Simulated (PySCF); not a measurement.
C5H2NO2 at 3 levels of theory: results, times and hardware

C5H2NO2 (SMILES N#CC#CCC(=O)[O-]) has 10 atoms, and is taken here with a charge of −1 and with spin multiplicity 1. An NMR calculation at the B3LYP/aug-pcSseg-1 level (226 basis functions) needed 24 s in PySCF, on 1 thread of an Arm Neoverse V2. Every run below took under a minute.

Neighbour distances: C–O 1.22 Å, C–N 1.16 Å, C–C 1.22 to 1.68 Å, C–H 1.09 Å. NMR calculations, computed with PySCF 2.14.0 (with in-house routines). Settings: density fitting. Each one ran with 1 thread of an Arm Neoverse V2.

Method  Basis                         Mean C shielding (ppm)  Mean H shielding (ppm)  HOMO–LUMO gap (eV)  Wall time  Notes
KT2     pcSseg-1 (146 functions)      97.3                    28.51                   2.95                19 s       also field gradients and a triplet excitation
B3LYP   aug-pcSseg-1 (226 functions)  85.8                    28.68                   4.78                24 s       continuum solvent, cyclohexane
PBE0    pcSseg-1 (146 functions)      91.5                    28.93                   4.86                14 s       also field gradients and a triplet excitation

No ratio to KT2/pcSseg-1 is drawn for B3LYP/aug-pcSseg-1 or PBE0/pcSseg-1, since the runs differ in settings.

Times are wall-clock times, each measured once on a shared host, where other jobs can slow it. The results hold for the settings shown, and need not be converged.
